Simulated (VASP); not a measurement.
# Timings for MgAu4Se4O12Cl4: PBE and r²SCAN

The system is a periodic cell of composition MgAu4Se4O12Cl4. A run at the r²SCAN level (25 atoms, 6×3×3 k mesh) finished in 3.8 min in VASP, on one NVIDIA H100 GPU and 1 MPI rank on an Intel Xeon Platinum 8481C (Sapphire Rapids).

Cell: 25 atoms, space group P1, edges of 4.914, 10.242 and 11.224 Å, angles of 101.5°, 93.6° and 90.4°, 22.10 Å³ per atom. Single points with forces, stress and field gradients, computed with VASP 6.6.1. Settings: plane waves to 520 eV with PAW (Au, Cl, Mg, O, Se); a 6×3×3 k mesh; no spin polarisation. Each one ran with one NVIDIA H100 GPU and 1 MPI rank on an Intel Xeon Platinum 8481C (Sapphire Rapids).

| Method | Gap (eV) | Pressure (GPa) | Largest force (eV/Å) | Wall time |
| --- | --- | --- | --- | --- |
| PBE | 1.07 | −0.5 | 0.232 | 1.7 min |
| r²SCAN | 1.20 | −3.3 | 0.909 | 3.8 min |

No ratio is drawn from the two times, because of a GPU on a shared host. The gap is 0.13 eV wider with r²SCAN than with PBE. The time of r²SCAN includes a first step with PBE, which took 70 s.

Each step of the r²SCAN run was launched with `mpirun -np 1 vasp_std > vasp.out`.

Times are wall-clock times, each measured once on a shared host, where other jobs can slow it. Gaps are read on the k mesh, which can miss the band edges. The results hold for the settings shown, and need not be converged.
